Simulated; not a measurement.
# The cost of calculations on C7H6ClP

C7H6ClP (SMILES C=Cc1ccpc(Cl)c1) has 15 atoms, and is taken here as neutral and with spin multiplicity 1. A run at the CCSD(T)/def2-SVP level (164 basis functions) finished in 2.9 min, on 2 threads of an Intel Xeon at 2.5 GHz (Skylake/Cascade Lake).

Neighbour distances: C–Cl 1.76 Å, C–P 1.74 to 1.76 Å, C–C 1.34 to 1.47 Å, C–H 1.09 to 1.10 Å. Single points, run with an electronic-structure code. Each run used 2 threads of an Intel Xeon at 2.5 GHz (Skylake/Cascade Lake).

| Method | Basis | Energy (hartree) | Correlation energy (hartree) | Wall time | Notes |
| --- | --- | --- | --- | --- | --- |
| MP2 | def2-TZVPP (385 functions) | −1070.32443 | −1.44192 | 84 s | 17 frozen orbitals |
| CCSD(T) | def2-SVP (164 functions) | −1069.59035 | −1.27812 | 2.9 min | 17 frozen orbitals |

No cost ratio is given, since the runs differ in settings.

Another geometry was used too. Neighbour distances: C–Cl 1.74 Å, C–P 1.74 Å, C–C 1.33 to 1.46 Å, C–H 1.08 Å. Single point, computed with an electronic-structure code. Settings: def2-SVP (164 functions); no search from other starts. r²SCAN-D4 took 7.5 s on 2 threads of an Intel Xeon at 2.5 GHz (Skylake/Cascade Lake). Result: energy −1071.21772 hartree, HOMO–LUMO gap 3.24 eV.

The CCSD(T)/def2-SVP run was launched with `dft run input.yaml --threads 2 --pin off --max-ram 5220MiB --events-out events.jsonl --progress --plain --runs-dir runs`.

Times are wall-clock times, each measured once on a host shared with other jobs, which makes it rough. The times of the program are those of a development build of December 2026. Unless noted, its times include a search for a lower state from other starts. The results hold for the settings shown, and need not be converged.
